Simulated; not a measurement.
# The cost of calculations on Zr3Al3C5

The system is a periodic cell of composition Zr3Al3C5. A run at the r²SCAN level (22 atoms, 11×11×2 k mesh) needed 66 s, on 1 thread of an Intel Xeon 6975P-C (Granite Rapids). Every run below took under five minutes.

Cell: 22 atoms, space group P6_3/mmc, edges of 3.347, 3.347 and 27.622 Å, angles of 90°, 90° and 120°, 12.18 Å³ per atom. Single points with forces and stress, computed with an electronic-structure code. Settings: no spin polarisation.
- PBE (plane waves to 420 eV with PAW; 6×6×1 mesh): 8.9 s on 1 thread of an Arm Neoverse V2; no gap, pressure 1.4 GPa, largest force 0.146 eV/Å
- r²SCAN (plane waves to 500 eV with PAW; 11×11×2 mesh; also populations and field gradients): 66 s on 1 thread of an Intel Xeon 6975P-C (Granite Rapids); no gap, pressure 0.2 GPa, largest force 0.046 eV/Å

No ratio is drawn from the two times, since the runs differ in hardware and settings.

The r²SCAN run was launched with `dft run input.yaml --threads 1 --pin off --max-ram 2560MiB --backend cpu --events-out ev --progress --plain --runs-dir out`.

Times are wall-clock times, each measured once on a shared host, where other jobs can slow it. The program was a development build of December 2026, and later builds may differ in speed. Results belong to these settings; their convergence is not shown here.
